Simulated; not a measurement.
# The cost of calculations on SnH3Cl2F

SnH3Cl2F has 7 atoms, and is taken here as neutral and with spin multiplicity 1. A geometry optimisation at the r²SCAN-D4/def2-SVP level (91 basis functions) finished in 91 s, on 2 threads of an Arm Neoverse V2. Every run below took under five minutes.

Neighbour distances at the start: Sn–Cl 2.34 Å, Sn–H 1.71 to 1.73 Å, F–H 0.92 Å. No bond of normal length joins SnH2Cl2 and HF, which come within 1.86 Å. Geometry optimisation, run with an electronic-structure code. Settings: def2-SVP (91 functions); core potential. r²SCAN-D4 took 91 s on 2 threads of an Arm Neoverse V2. Result: energy −1236.02484 hartree, dipole 2.60 D.

Neighbour distances at the start: Sn–Cl 2.36 to 2.41 Å, Sn–H 1.71 to 1.72 Å, F–H 0.93 Å. No bond of normal length joins SnH2Cl2 and HF, which come within 2.56 Å. Geometry optimisation, computed with an electronic-structure code. Settings: def2-SVP (91 functions); core potential. PBE took 9.4 s on 2 threads of an Arm Neoverse V2. Result: energy −1235.55688 hartree, dipole 2.53 D.

The r²SCAN-D4 run was launched with `dft run input.yaml --threads 2 --pin off --max-ram 3072MiB --backend cpu --events-out ev --progress --plain --runs-dir out`.

Times are wall-clock times, each measured once on a host shared with other jobs, which makes it rough. The program was a development build of December 2026, and later builds may differ in speed. Unless noted, its times include a search for a lower state from other starts. Results belong to these settings; their convergence is not shown here.
